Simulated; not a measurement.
# The cost of calculations on C2H4CuFSi

C2H4CuFSi has 9 atoms, and is taken here as neutral and with spin multiplicity 1. A run at the r²SCAN-D4/def2-SVP level (111 basis functions) needed 1.6 s, on 2 threads of an Intel Xeon 6975P-C (Granite Rapids).

Neighbour distances include: Cu–Si 3.03 Å, Cu–F 1.71 Å, Cu–C 1.94 to 1.99 Å, Si–C 1.92 Å. Single points, run with an electronic-structure code. Hardware for each run: 2 threads of an Intel Xeon 6975P-C (Granite Rapids).
- r²SCAN-D4 (def2-SVP, 111 functions; no search from other starts): 1.6 s; energy −2107.83365 hartree, HOMO–LUMO gap 1.63 eV
- HF (STO-3G, 46 functions): 1.1 s; energy −2080.96515 hartree

No cost ratio is given, since the runs differ in settings.

The r²SCAN-D4/def2-SVP run was launched with `dft run input.yaml --threads 2 --pin off --max-ram 4350MiB --events-out events.jsonl --progress --plain --runs-dir runs`.

Times are wall-clock times, each measured once on a shared host, where other jobs can slow it. The times of the program are those of a development build of December 2026. Unless noted, its times include a search for a lower state from other starts. Results belong to these settings; their convergence is not shown here.
